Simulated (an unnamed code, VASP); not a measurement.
# How long does r²SCAN take for BaAg2O2?

The system is a crystal of composition BaAg2O2. A relaxation of cell and atoms at the r²SCAN+rVV10 level (5 atoms, 8×8×8 k mesh) took 73 min in VASP, with 1 MPI rank on an Intel Xeon.

Starting cell: 5 atoms, space group I4/mmm, edges of 5.304 Å, angles of 131.2°, 131.2° and 71.5°, 16.54 Å³ per atom. Relaxation of cell and atoms, run with VASP 6.6.1. Settings: plane waves to 660 eV with PAW (Ag, Ba_sv, O); an 8×8×8 k mesh; no spin polarisation. r²SCAN+rVV10 took 73 min with 1 MPI rank on an Intel Xeon. Result: relaxed volume 16.97 Å³/atom, no gap.

The time of r²SCAN+rVV10 includes a first relaxation with PBE, which took 15 min.

Starting cell: 5 atoms, space group I4/mmm, edges of 5.987 Å, angles of 138.4°, 138.4° and 60.3°, 18.75 Å³ per atom. Relaxation of cell and atoms, run with the unnamed code. Settings: plane waves to 420 eV with PAW; an 8×8×8 k mesh; no spin polarisation; PBEsol. Result: relaxed volume 16.54 Å³/atom, no gap.

Each step of the r²SCAN+rVV10 run was launched with `mpirun -np 1 vasp_std > vasp.out`.

Each time is the wall time of a single run on a shared host, where other jobs can slow it. The unnamed code was a development build of December 2026. The results hold for the settings shown, and need not be converged.
